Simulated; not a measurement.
# Ge2SiH4: results and run times by method

Ge2SiH4 has 7 atoms, and is taken here as neutral and with spin multiplicity 1. A run at the CCSD(T)/def2-TZVP level (157 basis functions) finished in 18 s, on 2 threads of an Intel Xeon 6975P-C (Granite Rapids). Every run below took under a minute.

Neighbour distances: Ge–Ge 2.38 Å, Ge–Si 2.57 to 2.82 Å, Ge–H 1.77 to 1.82 Å, Si–H 1.49 to 1.50 Å. Single points, run with an electronic-structure code. Hardware for each run: 2 threads of an Intel Xeon 6975P-C (Granite Rapids).

| Method | Basis | Energy (hartree) | Correlation energy (hartree) | HOMO–LUMO gap (eV) | Dipole (D) | Wall time | Notes |
| --- | --- | --- | --- | --- | --- | --- | --- |
| PBE0 | def2-TZVPD (187 functions) | −4445.23266 | – | 3.64 | 0.58 | 5.1 s | also forces |
| CCSD(T) | def2-TZVP (157 functions) | −4442.61127 | −0.65883 | – | – | 18 s | 23 frozen orbitals |

No cost ratio is given, since the runs differ in settings.

The CCSD(T)/def2-TZVP run was launched with `dft run input.yaml --threads 2 --pin off --max-ram 4350MiB --events-out events.jsonl --progress --plain --runs-dir runs`.

Each time is the wall time of a single run on a shared host, where other jobs can slow it. The times of the program are those of a development build of December 2026. Unless noted, its times include a search for a lower state from other starts. Results belong to these settings; their convergence is not shown here.
